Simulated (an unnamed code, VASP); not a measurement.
# How long does r²SCAN take for CaSiH6?

The system is a crystal of composition CaSiH6. A relaxation of cell and atoms at the r²SCAN+rVV10 level (8 atoms, 6×6×6 k mesh) needed 55 s in the unnamed code, on 4 threads of an Intel Xeon at 2.5 GHz (Skylake/Cascade Lake).

Starting cell: 8 atoms, space group Fm-3m, edges of 5.303 Å, angles of 60°, 13.18 Å³ per atom. Relaxation of cell and atoms, run with the unnamed code. Further output: fields on a grid. Settings: plane waves to 500 eV with PAW; a 6×6×6 k mesh; no spin polarisation. r²SCAN+rVV10 took 55 s on 4 threads of an Intel Xeon at 2.5 GHz (Skylake/Cascade Lake). Result: relaxed volume 13.06 Å³/atom, gap 2.82 eV.

The cell is the same as at the start above. Single point with forces and stress, computed with VASP 6.6.1. Settings: plane waves to 520 eV with PAW (Ca_sv, H, Si); a 6×6×6 k mesh; no spin polarisation; PBEsol. Result: gap 2.21 eV, pressure 0.0 GPa, largest force 0.008 eV/Å.

The r²SCAN+rVV10 run was launched with `dft run input.yaml --threads 4 --pin off --max-ram 4608MiB --backend cpu --events-out ev --progress --plain --runs-dir out`.

Times are wall-clock times, each measured once on a shared host, where other jobs can slow it. The times of the unnamed code are those of a development build of December 2026. Gaps are read on the k mesh, which can miss the band edges. The results hold for the settings shown, and need not be converged.
